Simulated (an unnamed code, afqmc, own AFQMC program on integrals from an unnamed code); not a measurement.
# Timings for Ge4SiH10: PBE, CCSD(T) and more

Ge4SiH10 has 15 atoms, and is taken here as neutral and with spin multiplicity 1. A run at the CCSD(T)/def2-TZVPP level (374 basis functions) took 8.0 s in the unnamed code, on one NVIDIA H100 GPU and 1 thread of an AMD EPYC 7R13 (Zen 3).

Neighbour distances: Ge–Ge 2.44 Å, Ge–Si 2.39 Å, Ge–H 1.54 Å, Si–H 1.50 Å. Single points, computed with the unnamed code. Hardware for each run: one NVIDIA H100 GPU and 1 thread of an AMD EPYC 7R13 (Zen 3).

| Method | Basis | Energy (hartree) | Correlation energy (hartree) | Wall time | Notes |
| --- | --- | --- | --- | --- | --- |
| PBE | def2-TZVP (289 functions) | −8602.14083 | – | 3.2 s | unrestricted |
| r²SCAN | def2-TZVP (289 functions) | −8603.50999 | – | 4.2 s | unrestricted |
| HF | def2-SVP (196 functions) | −8595.10850 | – | 2.1 s | unrestricted |
| B3LYP | def2-TZVP (289 functions) | −8603.78117 | – | 3.6 s | unrestricted |
| PBE0 | def2-TZVP (289 functions) | −8602.40022 | – | 4.2 s | unrestricted |
| ωB97M-V | def2-TZVP (289 functions) | −8603.05126 | – | 8.0 s | unrestricted |
| B2PLYP | def2-TZVP (289 functions) | −8601.76580 | – | 3.4 s | 61 frozen orbitals; unrestricted |
| MP2 | def2-QZVPP (726 functions) | −8597.07982 | −0.63615 | 12 s | 61 frozen orbitals |
| CCSD(T) | def2-TZVPP (374 functions) | −8596.98198 | −0.71392 | 8.0 s | 61 frozen orbitals |

No ratio to PBE/def2-TZVP is drawn for the higher levels, because of different settings or searches for a lower state.

The geometry is the same as above. Single point, run with afqmc (an in-house AFQMC program). Settings: def2-SVP (196 functions); 30 correlated electrons; integrals made beforehand. AFQMC/CISD (phaseless, with the CISD trial state; statistical error 0.36 millihartree) result: energy −8595.70476 hartree.

The CCSD(T)/def2-TZVPP run was launched with `dft run in.yaml --threads 1 --pin off --events-out ev --progress --plain --max-ram 16896MiB --backend cuda --devices 0, --max-vram 18GiB`.

Times are wall-clock times, each measured once on a host shared with other jobs, which makes it rough. Other jobs may have used the GPU too. The unnamed code was a development build of December 2026, and later builds may differ in speed. Unless noted, its times include a search for a lower state from other starts. The results hold for the settings shown, and need not be converged.
